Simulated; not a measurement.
# Timings for C6H10BF: HF and r²SCAN

C6H10BF (SMILES FBCC1CC12CC2) has 18 atoms, and is taken here as neutral and with spin multiplicity 1. A run at the r²SCAN-D4/def2-SVP level (162 basis functions) finished in 2.2 s, on 4 threads of an Arm Neoverse V2. Every run below took under ten seconds.

Neighbour distances include: B–F 1.32 Å, C–C 1.48 to 1.52 Å, B–C 1.58 Å, C–H 1.08 to 1.10 Å. Single points, run with an electronic-structure code. Each one ran with 4 threads of an Arm Neoverse V2.

| Method | Basis | Energy (hartree) | Wall time | Notes |
| --- | --- | --- | --- | --- |
| r²SCAN-D4 | def2-SVP (162 functions) | −358.86401 | 2.2 s | no search from other starts |
| HF | STO-3G (50 functions) | −352.65997 | 0.18 s |  |

No ratio is drawn from the two times, since the runs differ in settings.

The r²SCAN-D4/def2-SVP run was launched with `dft run input.yaml --threads 4 --pin off --max-ram 7830MiB --events-out events.jsonl --progress --plain --runs-dir runs`.

Times are wall-clock times, each measured once on a shared host, where other jobs can slow it. The times of the program are those of a development build of December 2026. Unless noted, its times include a search for a lower state from other starts. Results belong to these settings; their convergence is not shown here.
